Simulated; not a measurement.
The cost of calculations on GaPH2

GaPH2 has 4 atoms, and is taken here as neutral and with spin multiplicity 3, which need not be its ground state. A run at the CCSDT(Q)/cc-pVDZ level (55 basis functions) took 12 s, on 1 thread of an Arm Neoverse V2. Every run below took under a minute.

Neighbour distances: Ga–P 2.21 Å, Ga–H 1.57 Å. Single points, run with an electronic-structure code. Settings: cc-pVDZ (55 functions). Hardware for each run: 1 thread of an Arm Neoverse V2.

Method    Energy (hartree)  Correlation energy (hartree)  Dipole (D)  Wall time  Notes
PBE       −2266.84049       –                             –           1.5 s      unrestricted
revPBE    −2267.09372       –                             –           1.6 s      unrestricted
r²SCAN    −2267.25937       –                             0.54        4.4 s      unrestricted; also forces
HF        −2265.08121       –                             –           1.4 s      unrestricted
B3LYP     −2267.36815       –                             –           2.2 s      unrestricted
HSE06     −2266.90853       –                             –           2.6 s      unrestricted
ωB97M-V   −2267.16471       –                             0.41        10 s       unrestricted; also forces
B2PLYP    −2266.74426       –                             –           2.5 s      19 frozen orbitals; unrestricted
MP2       −2265.24203       −0.16585                      –           4.7 s      14 frozen orbitals; restricted open-shell; also forces
RPA@PBE   −2265.34393       −0.29593                      –           3.1 s      19 frozen orbitals; unrestricted
CCSD(T)   −2265.25854       −0.17732                      –           4.6 s      19 frozen orbitals; unrestricted; also forces
CCSDT(Q)  −2265.25972       −0.17849                      –           12 s       19 frozen orbitals; unrestricted

No ratio to PBE is drawn for the higher levels, because of different settings or searches for a lower state. CCSDT(Q) lies 1.18 millihartree below CCSD(T).

The CCSDT(Q) run was launched with:
    dft run in.yaml --threads 1 --pin off --events-out ev --progress --plain --max-ram 2393MiB

Times are wall-clock times, each measured once on a host shared with other jobs, which makes it rough. The times of the program are those of a development build of December 2026. Unless noted, its times include a search for a lower state from other starts. The results hold for the settings shown, and need not be converged.
